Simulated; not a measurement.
# C3H5FGe: results and run times by method

C3H5FGe has 10 atoms, and is taken here as neutral and with spin multiplicity 1. A run at the CCSD(T)/def2-TZVPP level (242 basis functions) needed 2.6 min, on 4 threads of an Arm Neoverse V2. Every run below took under five minutes.

Neighbour distances include: Ge–C 1.95 to 2.43 Å, C–F 1.38 Å, C–C 1.34 to 1.50 Å, Ge–H 1.54 Å. Single points, run with an electronic-structure code. Each one ran with 4 threads of an Arm Neoverse V2.

| Method | Basis | Energy (hartree) | Correlation energy (hartree) | HOMO–LUMO gap (eV) | Dipole (D) | Wall time | Notes |
| --- | --- | --- | --- | --- | --- | --- | --- |
| PBE-D4 | def2-TZVPP (242 functions) | −2293.63458 | – | 4.92 | 1.59 | 2.4 s | also forces |
| r²SCAN-D4 | def2-TZVPP (242 functions) | −2294.07287 | – | 5.40 | 1.67 | 4.3 s | also forces |
| PBE0-D4 | def2-TZVPP (242 functions) | −2293.69990 | – | 7.23 | – | 2.7 s |  |
| ωB97M-V | def2-TZVPP (242 functions) | −2293.99771 | – | 11.55 | 1.77 | 10 s | also forces |
| ωB97X-V | def2-TZVPP (242 functions) | −2293.93693 | – | 11.80 | – | 7.0 s |  |
| B2PLYP | def2-TZVPP (242 functions) | −2293.66347 | – | – | – | 5.5 s | 13 frozen orbitals |
| MP2 | def2-QZVPP (467 functions) | −2292.69053 | −1.30173 | – | – | 20 s | 13 frozen orbitals |
| CCSD(T) | def2-TZVPP (242 functions) | −2292.38883 | −1.05119 | – | – | 2.6 min | 13 frozen orbitals |

At the same numerical settings on the same kind of machine, r²SCAN-D4/def2-TZVPP took about 1.8 times as long as PBE-D4/def2-TZVPP, and ωB97M-V/def2-TZVPP about 4.2 times. No ratio to PBE-D4/def2-TZVPP is drawn for the other higher levels, since the runs differ in settings.

The CCSD(T)/def2-TZVPP run was launched with `dft run in.yaml --threads 4 --pin off --events-out ev --progress --plain --max-ram 10444MiB`.

Each time is the wall time of a single run on a shared host, where other jobs can slow it. The times of the program are those of a development build of December 2026. Unless noted, its times include a search for a lower state from other starts. The results hold for the settings shown, and need not be converged.
